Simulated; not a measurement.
# Timings for Rb2ScBr6: PBE and r²SCAN

The system is a crystal of composition Rb2ScBr6. A relaxation of the atoms at the r²SCAN level (9 atoms, 6×6×6 k mesh) needed 1.8 min, on 2 threads of an AMD EPYC 7R43 (Zen 3), building on an earlier run. Every run below took under five minutes.

Starting cell: 9 atoms, space group Fm-3m, edges of 7.418 Å, angles of 60°, 32.06 Å³ per atom. Relaxation of the atoms, computed with an electronic-structure code. Further output: DOS, Bader charges, populations and fields on a grid. Settings: plane waves to 500 eV with PAW; a 6×6×6 k mesh; no spin polarisation; started from an earlier run. r²SCAN took 1.8 min on 2 threads of an AMD EPYC 7R43 (Zen 3). Result: no gap.

Starting cell: 9 atoms, space group Fm-3m, edges of 7.674 Å, angles of 60°, 35.50 Å³ per atom. Relaxation of cell and atoms, run with an electronic-structure code. Further output: DOS, Bader charges, populations and fields on a grid. Settings: plane waves to 420 eV with PAW; a 6×6×6 k mesh; no spin polarisation; started from an earlier run. PBE took 60 s on 2 threads of an Arm Neoverse V1. Result: relaxed volume 35.56 Å³/atom, no gap.

The r²SCAN run was launched with `dft run input.yaml --threads 2 --pin off --max-ram 2560MiB --backend cpu --events-out ev --progress --plain --runs-dir out`.

Times are wall-clock times, each measured once on a host shared with other jobs, which makes it rough. The program was a development build of December 2026, and later builds may differ in speed. The results hold for the settings shown, and need not be converged.
